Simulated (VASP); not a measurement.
How long does r²SCAN take for Ca2Mg3C2?

The system is a crystal of composition Ca2Mg3C2. A run at the r²SCAN level (7 atoms, 10×10×6 k mesh) needed 18 min in VASP, with 4 MPI ranks on an Intel Xeon Platinum 8488C (Sapphire Rapids).

Cell: 7 atoms, space group C2/m, edges of 6.909, 6.909 and 6.315 Å, angles of 90.1°, 90.1° and 30°, 21.51 Å³ per atom. Single points with forces and stress, run with VASP 6.6.1. Settings: a 10×10×6 k mesh; no spin polarisation.

Method  Basis                       Gap (eV)  Pressure (GPa)  Largest force (eV/Å)  Wall time  Hardware
PBE     PAW (C, Ca_sv, Mg), 520 eV  none      0.1             0.098                 30 min     1 MPI rank, virtual AMD Turin
r²SCAN  PAW (C, Ca_sv, Mg), 660 eV  none      −0.4            0.354                 18 min     4 MPI ranks, Intel Xeon Platinum 8488C (Sapphire Rapids)

No ratio is drawn from the two times, since the runs differ in hardware and settings. The time of r²SCAN includes a first step with PBE, which took 7.1 min. A busy host probably lengthened the runs of PBE and r²SCAN.

Each step of the r²SCAN run was launched with:
    mpirun -np 4 vasp_std > vasp.out

Times are wall-clock times, each measured once on a shared host, where other jobs can slow it. Results belong to these settings; their convergence is not shown here.
